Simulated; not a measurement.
# Timings for CH5BO: r²SCANh and PBE0

CH5BO has 8 atoms, and is taken here as neutral and with spin multiplicity 1. A geometry optimisation at the PBE0-D4/def2-SVP level (67 basis functions) needed 21 s, on 1 thread of an Arm Neoverse V1. Every run below took under a minute.

Neighbour distances at the start: B–C 1.54 Å, O–H 0.97 to 0.98 Å, C–H 1.10 to 1.11 Å. No bond of normal length joins CH3B and H2O, which come within 2.39 Å. Geometry optimisation, run with an electronic-structure code. Settings: def2-SVP (67 functions). PBE0-D4 took 21 s on 1 thread of an Arm Neoverse V1. Result: energy −140.78789 hartree, dipole 2.12 D.

Neighbour distances at the start: B–C 1.55 Å, O–H 0.97 to 0.99 Å, C–H 1.10 Å. No bond of normal length joins CH3B and H2O, which come within 2.39 Å. Geometry optimisation, computed with an electronic-structure code. Settings: 6-31G* (55 functions). r²SCANh took 16 s on 1 thread of an Arm Neoverse V2. Result: energy −140.95135 hartree, dipole 1.91 D.

The PBE0-D4/def2-SVP run was launched with `dft run input.yaml --threads 1 --pin off --max-ram 2048MiB --backend cpu --events-out ev --progress --plain --runs-dir out`.

Times are wall-clock times, each measured once on a host shared with other jobs, which makes it rough. The program was a development build of December 2026, and later builds may differ in speed. Unless noted, its times include a search for a lower state from other starts. The results hold for the settings shown, and need not be converged.
